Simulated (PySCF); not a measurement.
# C5H11P: results and run times by method

C5H11P (SMILES CC=CPCC) has 17 atoms, and is taken here as neutral and with spin multiplicity 1. An NMR calculation at the B3LYP/pcSseg-1 level (164 basis functions) finished in 15 s in PySCF, on 1 thread of an Arm Neoverse V2.

Neighbour distances: C–P 1.83 to 1.86 Å, C–C 1.34 to 1.52 Å, P–H 1.43 Å, C–H 1.10 Å. NMR calculations, run with PySCF 2.14.0 (with in-house routines). Settings: pcSseg-1 (164 functions); density fitting. Each one ran with 1 thread of an Arm Neoverse V2.
- B3LYP: 15 s; mean C shielding 112.1 ppm, mean H shielding 28.92 ppm, HOMO–LUMO gap 5.97 eV
- PBE0 (continuum solvent, cyclohexane): 15 s; mean C shielding 118.2 ppm, mean H shielding 28.74 ppm, HOMO–LUMO gap 6.41 eV

No ratio is drawn from the two times, since the runs differ in settings.

Times are wall-clock times, each measured once on a shared host, where other jobs can slow it. The results hold for the settings shown, and need not be converged.
